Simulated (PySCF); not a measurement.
# What B97-2 and PBE0 cost for C5H3Cl2O2

C5H3Cl2O2 (SMILES C=C(Cl)C(Cl)=CC(=O)[O-]) has 12 atoms, and is taken here with a charge of −1 and with spin multiplicity 1. An NMR calculation at the PBE0/pcSseg-1 level (182 basis functions) finished in 29 s in PySCF, on 1 thread of an Arm Neoverse V2. Every run below took under a minute.

Neighbour distances: C–Cl 1.75 to 1.79 Å, C–O 1.23 Å, C–C 1.32 to 1.58 Å, C–H 1.08 Å. NMR calculations, computed with PySCF 2.14.0 (with in-house routines). Settings: density fitting. Each one ran with 1 thread of an Arm Neoverse V2.
- B97-2 (6-31G*, 140 functions): 17 s; mean C shielding 66.6 ppm, mean H shielding 26.39 ppm, HOMO–LUMO gap 4.56 eV
- PBE0 (pcSseg-1, 182 functions; also field gradients and a triplet excitation): 29 s; mean C shielding 43.8 ppm, mean H shielding 25.02 ppm, HOMO–LUMO gap 4.85 eV

No cost ratio is given, since the runs differ in settings.

Each time is the wall time of a single run on a host shared with other jobs, which makes it rough. Results belong to these settings; their convergence is not shown here.
